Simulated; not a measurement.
# The cost of calculations on GaAlSiH5

GaAlSiH5 has 8 atoms, and is taken here with a charge of −1 and with spin multiplicity 3, which need not be its ground state. A run at the r²SCAN-D4/def2-SVPD level (126 basis functions) needed 3.6 s, on 2 threads of an Intel Xeon Platinum 8375C (Ice Lake). Every run below took under ten seconds.

Neighbour distances: Ga–Si 2.42 Å, Ga–Al 2.56 Å, Si–H 1.52 Å, Al–H 1.60 to 1.62 Å. No bond of normal length joins GaAlSiH4 and H, which come within 1.99 Å. Single points, run with an electronic-structure code. Settings: unrestricted. Each one ran with 2 threads of an Intel Xeon Platinum 8375C (Ice Lake).
- r²SCAN-D4 (def2-SVPD, 126 functions; no search from other starts): 3.6 s; energy −2459.25526 hartree
- HF (STO-3G, 41 functions): 6.0 s; energy −2428.32363 hartree

No cost ratio is given, since the runs differ in settings. ⟨S²⟩ of the unrestricted determinant reaches 2.38, against 2.00 for a pure spin state.

The r²SCAN-D4/def2-SVPD run was launched with `dft run input.yaml --threads 2 --pin off --max-ram 4350MiB --events-out events.jsonl --progress --plain --runs-dir runs`.

Each time is the wall time of a single run on a shared host, where other jobs can slow it. The program was a development build of December 2026, and later builds may differ in speed. Unless noted, its times include a search for a lower state from other starts. Results belong to these settings; their convergence is not shown here.
